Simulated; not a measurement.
# How long does r²SCAN take for CH5GaSi?

CH5GaSi (SMILES [CH2]1[SiH+][GaH2-]1) has 8 atoms, and is taken here as neutral and with spin multiplicity 1. A run at the r²SCAN-D4/def2-SVP level (89 basis functions) needed 2.8 s, on 1 thread of an Arm Neoverse V1.

Neighbour distances include: Ga–Si 2.58 Å, Ga–C 2.05 Å, Si–C 1.90 Å, Ga–H 1.57 to 1.58 Å. Single points, run with an electronic-structure code. Each run used 1 thread of an Arm Neoverse V1.
- r²SCAN-D4 (def2-SVP, 89 functions; no search from other starts): 2.8 s; energy −2254.94126 hartree
- HF (STO-3G, 37 functions): 0.64 s; energy −2226.68998 hartree

No ratio is drawn from the two times, since the runs differ in settings.

The r²SCAN-D4/def2-SVP run was launched with `dft run input.yaml --threads 1 --pin off --max-ram 2610MiB --events-out events.jsonl --progress --plain --runs-dir runs`.

Times are wall-clock times, each measured once on a host shared with other jobs, which makes it rough. The program was a development build of December 2026, and later builds may differ in speed. Unless noted, its times include a search for a lower state from other starts. Results belong to these settings; their convergence is not shown here.
